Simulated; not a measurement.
# The cost of calculations on GaH3Br

GaH3Br has 5 atoms, and is taken here with a charge of −1 and with spin multiplicity 3, which need not be its ground state. A run at the PBE0-D4/def2-TZVPD level (138 basis functions) needed 8.5 s, on 4 threads of an Arm Neoverse V1. Every run below took under a minute.

Neighbour distances: Ga–Br 2.48 Å, Ga–H 1.59 Å. Single points, computed with an electronic-structure code. Settings: def2-TZVPD (138 functions); unrestricted; no search from other starts. Hardware for each run: 4 threads of an Arm Neoverse V1.
- PBE-D4 (started from an earlier run): 4.6 s; energy −4500.05268 hartree
- r²SCAN-D4 (started from an earlier run): 12 s; energy −4500.70200 hartree
- PBE0-D4: 8.5 s; energy −4500.16961 hartree

No ratio to PBE-D4 is drawn for r²SCAN-D4 or PBE0-D4, because of different settings or a start from an earlier run. The highest filled level lies above zero in at least one run, where the extra charge is then held only by the finite basis.

The PBE0-D4 run was launched with `dft run in.yaml --threads 4 --pin off --events-out ev --progress --plain --max-ram 3916MiB`.

Times are wall-clock times, each measured once on a host shared with other jobs, which makes it rough. The times of the program are those of a development build of December 2026. Results belong to these settings; their convergence is not shown here.
